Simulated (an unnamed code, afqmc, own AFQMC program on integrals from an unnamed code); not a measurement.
# What PBE and CCSD(T) cost for CH3ClOSc

CH3ClOSc has 7 atoms, and is taken here as neutral and with spin multiplicity 4, which need not be its ground state. A run at the CCSD(T)/def2-TZVPP level (210 basis functions) needed 80 s in the unnamed code, on one NVIDIA H100 GPU and 1 thread of an AMD EPYC 7R13 (Zen 3).

Neighbour distances: Sc–Cl 2.33 Å, Sc–O 2.31 Å, C–O 1.35 Å, C–H 1.11 to 1.12 Å. Single points, computed with the unnamed code. Settings: unrestricted. Each run used one NVIDIA H100 GPU and 1 thread of an AMD EPYC 7R13 (Zen 3).

| Method | Basis | Energy (hartree) | Correlation energy (hartree) | Wall time | Notes |
| --- | --- | --- | --- | --- | --- |
| PBE | def2-TZVP (162 functions) | −1335.51030 | – | 16 s |  |
| r²SCAN | def2-TZVP (162 functions) | −1335.93209 | – | 39 s |  |
| B3LYP | def2-TZVP (162 functions) | −1336.09112 | – | 16 s |  |
| PBE0 | def2-TZVP (162 functions) | −1335.58204 | – | 22 s |  |
| ωB97M-V | def2-TZVP (162 functions) | −1335.92932 | – | 49 s |  |
| B2PLYP | def2-TZVP (162 functions) | −1335.59500 | – | 19 s | 16 frozen orbitals |
| MP2 | def2-QZVPP (367 functions) | −1334.49502 | −0.64173 | 40 s | 16 frozen orbitals |
| CCSD(T) | def2-TZVPP (210 functions) | −1334.48536 | −0.66461 | 80 s | 16 frozen orbitals |

No ratio to PBE/def2-TZVP is drawn for the higher levels, because of different settings or searches for a lower state.

The geometry is the same as above. Single point, run with afqmc (an in-house AFQMC program). Settings: def2-SVP (92 functions); unrestricted; 23 correlated electrons; integrals made beforehand. AFQMC/CISD (phaseless, with the CISD trial state; statistical error 0.29 millihartree) result: energy −1333.93113 hartree.

The CCSD(T)/def2-TZVPP run was launched with `dft run in.yaml --threads 1 --pin off --events-out ev --progress --plain --max-ram 24576MiB --backend cuda --devices 0, --max-vram 18GiB`.

Times are wall-clock times, each measured once on a host shared with other jobs, which makes it rough. Other jobs may have used the GPU too. The times of the unnamed code are those of a development build of December 2026. Unless noted, its times include a search for a lower state from other starts. The results hold for the settings shown, and need not be converged.
